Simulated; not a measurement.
# C13H12Co2O6: results and run times by method

C13H12Co2O6 has 33 atoms, and is taken here as neutral and with spin multiplicity 3, which need not be its ground state. A run at the PBE0-D4/def2-TZVP level (751 basis functions) needed 32 s, on one NVIDIA H100 GPU and 2 threads of an AMD EPYC 7R13 (Zen 3). Every run below took under a minute.

Neighbour distances include: Co–Co 2.44 Å, Co–C 1.75 to 1.97 Å, C–O 1.15 Å, C–C 1.35 to 1.54 Å. Single points, run with an electronic-structure code. Settings: def2-TZVP (751 functions); unrestricted; no search from other starts; density fitting. Each one ran with one NVIDIA H100 GPU and 2 threads of an AMD EPYC 7R13 (Zen 3).
- PBE-D4 (started from an earlier run): 24 s; energy −3718.55187 hartree
- r²SCAN-D4 (started from an earlier run): 27 s; energy −3719.52968 hartree
- PBE0-D4: 32 s; energy −3718.42703 hartree

No ratio to PBE-D4 is drawn for r²SCAN-D4 or PBE0-D4, because of different settings or a start from an earlier run.

The PBE0-D4 run was launched with `dft run in.yaml --threads 2 --pin off --events-out ev --progress --plain --max-ram 32768MiB --backend cuda --devices 0, --max-vram 18GiB`.

Each time is the wall time of a single run on a host shared with other jobs, which makes it rough. Other jobs may have used the GPU too. The times of the program are those of a development build of December 2026. Results belong to these settings; their convergence is not shown here.
